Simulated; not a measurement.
# The cost of calculations on Ru2F6

Ru2F6 has 8 atoms, and is taken here as neutral and with spin multiplicity 1. A run at the MP2/def2-TZVP level (266 basis functions) took 22 s, on 4 threads of an AMD EPYC 9R45 (Zen 5), building on an earlier run. Every run below took under a minute.

Neighbour distances: Ru–Ru 2.05 Å, Ru–F 1.83 to 2.05 Å. Single points, run with an electronic-structure code. Settings: def2-TZVP (266 functions); no search from other starts; core potential; started from an earlier run. Each one ran with 4 threads of an AMD EPYC 9R45 (Zen 5).
- LDA: 1.0 s; energy −785.17939 hartree, HOMO–LUMO gap 0.33 eV
- revPBE-D4: 1.5 s; energy −789.18330 hartree, HOMO–LUMO gap 0.41 eV
- B97M-V: 4.7 s; energy −788.99342 hartree, HOMO–LUMO gap 0.95 eV
- r²SCAN-D4: 2.8 s; energy −789.08018 hartree, HOMO–LUMO gap 0.63 eV
- PBE0-D4: 2.7 s; energy −788.57057 hartree, HOMO–LUMO gap 2.74 eV
- MP2 (6 frozen orbitals): 22 s; energy −787.51706 hartree, correlation energy −2.58840 hartree

No ratio to LDA is drawn for the higher levels, because of a start from an earlier run.

The MP2 run was launched with `dft run in.yaml --threads 4 --pin off --events-out ev --progress --plain --max-ram 4787MiB`.

Each time is the wall time of a single run on a host shared with other jobs, which makes it rough. The times of the program are those of a development build of December 2026. The results hold for the settings shown, and need not be converged.
